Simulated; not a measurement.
# Timings for Hf3N3: PBE, CCSD(T) and more

Hf3N3 has 6 atoms, and is taken here as neutral and with spin multiplicity 4, which need not be its ground state. A run at the CCSD(T)/def2-SVP level (138 basis functions) took 5.9 min, on 4 threads of an Arm Neoverse V1, building on an earlier run.

Neighbour distances: Hf–Hf 2.85 to 3.03 Å, Hf–N 1.89 to 2.17 Å, N–N 1.41 Å. Single points, computed with an electronic-structure code. Settings: unrestricted; no search from other starts; core potential; started from an earlier run. Each one ran with 4 threads of an Arm Neoverse V1.

| Method | Basis | Energy (hartree) | Correlation energy (hartree) | Wall time | Notes |
| --- | --- | --- | --- | --- | --- |
| BLYP-D4 | def2-TZVP (213 functions) | −308.26500 | – | 9.0 s |  |
| PBE-D4 | def2-TZVP (213 functions) | −308.24886 | – | 9.0 s |  |
| r²SCAN-D4 | def2-TZVP (213 functions) | −308.32087 | – | 23 s |  |
| PBE0-D4 | def2-TZVP (213 functions) | −308.10960 | – | 15 s |  |
| ωB97M-V | def2-TZVP (213 functions) | −308.02172 | – | 2.1 min |  |
| MP2 | def2-TZVP (213 functions) | −307.21234 | −1.46691 | 11 s | 3 frozen orbitals |
| CCSD(T) | def2-SVP (138 functions) | −306.71596 | −1.22902 | 5.9 min | 3 frozen orbitals |

No ratio to PBE-D4/def2-TZVP is drawn for the higher levels, because of different settings or a start from an earlier run. ⟨S²⟩ of the unrestricted determinant reaches 4.26, against 3.75 for a pure spin state. The T1 diagnostic reaches 0.059, so coupled cluster is less dependable here than usual.

The CCSD(T)/def2-SVP run was launched with `dft run in.yaml --threads 4 --pin off --events-out ev --progress --plain --max-ram 8704MiB`.

Times are wall-clock times, each measured once on a shared host, where other jobs can slow it. The times of the program are those of a development build of December 2026. Results belong to these settings; their convergence is not shown here.
